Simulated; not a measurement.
# Timings for NaSi63C64: PBE, HSE06 and more

The system is a supercell of composition NaSi63C64 with a charge of −1 per cell. A run at the HSE06 level (128 atoms, 1×1×1 shifted k mesh) needed 57 s, on one NVIDIA H100 GPU and 4 threads of an AMD EPYC 7R13 (Zen 3), building on an earlier run. Every run below took under a minute.

Cell: 128 atoms, edges of 12.388 Å, angles of 60°, 10.50 Å³ per atom. Single points with forces, run with an electronic-structure code. Settings: no spin polarisation. Each one ran with one NVIDIA H100 GPU and 4 threads of an AMD EPYC 7R13 (Zen 3).

| Method | Basis | k mesh | Gap (eV) | Largest force (eV/Å) | Wall time | Notes |
| --- | --- | --- | --- | --- | --- | --- |
| PBE | PAW (an earlier set), 420 eV | 2×2×2 shifted | none | 0.220 | 17 s | started from an earlier run; also populations and analysis of states |
| r²SCAN | PAW (an earlier set), 500 eV | 2×2×2 shifted | none | 0.150 | 8.7 s |  |
| HSE06 | PAW (an earlier set), 420 eV | 1×1×1 shifted | – | 0.310 | 57 s | started from an earlier run; also populations and analysis of states |

No ratio to PBE is drawn for r²SCAN or HSE06, since the runs differ in settings. At one k point in this cell, the results of HSE06 may be off.

Each time is the wall time of a single run on a host shared with other jobs, which makes it rough. Other jobs may have used the GPU too. The program was a development build of December 2026, and later builds may differ in speed. The results hold for the settings shown, and need not be converged.
